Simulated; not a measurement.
# C4H4O2S: results and run times by method

C4H4O2S (SMILES Oc1cscc1O) has 11 atoms, and is taken here as neutral and with spin multiplicity 1. A run at the CCSD(T)/def2-SVP level (122 basis functions) needed 16 s, on 2 threads of an Intel Xeon Platinum 8488C (Sapphire Rapids).

Neighbour distances include: C–S 1.74 Å, C–O 1.36 to 1.37 Å, C–C 1.38 to 1.44 Å, O–H 0.97 to 0.98 Å. Single points, computed with an electronic-structure code. Each run used 2 threads of an Intel Xeon Platinum 8488C (Sapphire Rapids).

| Method | Basis | Energy (hartree) | Correlation energy (hartree) | Wall time | Notes |
| --- | --- | --- | --- | --- | --- |
| MP2 | def2-TZVPP (284 functions) | −702.43607 | −1.28152 | 9.3 s | 11 frozen orbitals |
| CCSD(T) | def2-SVP (122 functions) | −701.75294 | −1.09669 | 16 s | 11 frozen orbitals |

No ratio is drawn from the two times, since the runs differ in settings.

Another geometry was used too. Neighbour distances include: C–S 1.72 Å, C–O 1.37 Å, C–C 1.36 to 1.43 Å, O–H 0.97 Å. Single point, computed with an electronic-structure code. Settings: def2-SVP (122 functions); no search from other starts. r²SCAN-D4 took 1.6 s on 2 threads of an Intel Xeon Platinum 8488C (Sapphire Rapids). Result: energy −702.90343 hartree, HOMO–LUMO gap 4.70 eV.

The CCSD(T)/def2-SVP run was launched with `dft run input.yaml --threads 2 --pin off --max-ram 5220MiB --events-out events.jsonl --progress --plain --runs-dir runs`.

Each time is the wall time of a single run on a shared host, where other jobs can slow it. The times of the program are those of a development build of December 2026. Unless noted, its times include a search for a lower state from other starts. Results belong to these settings; their convergence is not shown here.
